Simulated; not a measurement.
The cost of calculations on As5O6

As5O6 has 11 atoms, and is taken here with a charge of +1 and with spin multiplicity 5, which need not be its ground state. A run at the MP2/def2-SVP level (244 basis functions) needed 49 s, on 4 threads of an Arm Neoverse V2, building on an earlier run. Every run below took under a minute.

Neighbour distances: As–O 1.78 to 1.85 Å. Single points, computed with an electronic-structure code. Settings: unrestricted; no search from other starts. Hardware for each run: 4 threads of an Arm Neoverse V2.

Method     Basis                     Energy (hartree)  Correlation energy (hartree)  Wall time  Notes
LDA        def2-SVP (244 functions)  −11609.23417      –                             6.0 s      started from an earlier run
PBE-D4     def2-SVP (244 functions)  −11626.71598      –                             12 s       started from an earlier run
r²SCAN-D4  def2-SVP (244 functions)  −11628.55675      –                             31 s       started from an earlier run
HF         STO-3G (120 functions)    −11489.37939      –                             11 s
BHLYP-D4   def2-SVP (244 functions)  −11628.46804      –                             36 s       started from an earlier run
PBE0-D4    def2-SVP (244 functions)  −11626.95734      –                             28 s       started from an earlier run
MP2        def2-SVP (244 functions)  −11620.32476      −2.14098                      49 s       51 frozen orbitals; started from an earlier run

No ratio to PBE-D4/def2-SVP is drawn for the higher levels, because of a start from an earlier run.

The MP2/def2-SVP run was launched with:
    dft run in.yaml --threads 4 --pin off --events-out ev --progress --plain --max-ram 6963MiB

Times are wall-clock times, each measured once on a host shared with other jobs, which makes it rough. The program was a development build of December 2026, and later builds may differ in speed. Results belong to these settings; their convergence is not shown here.
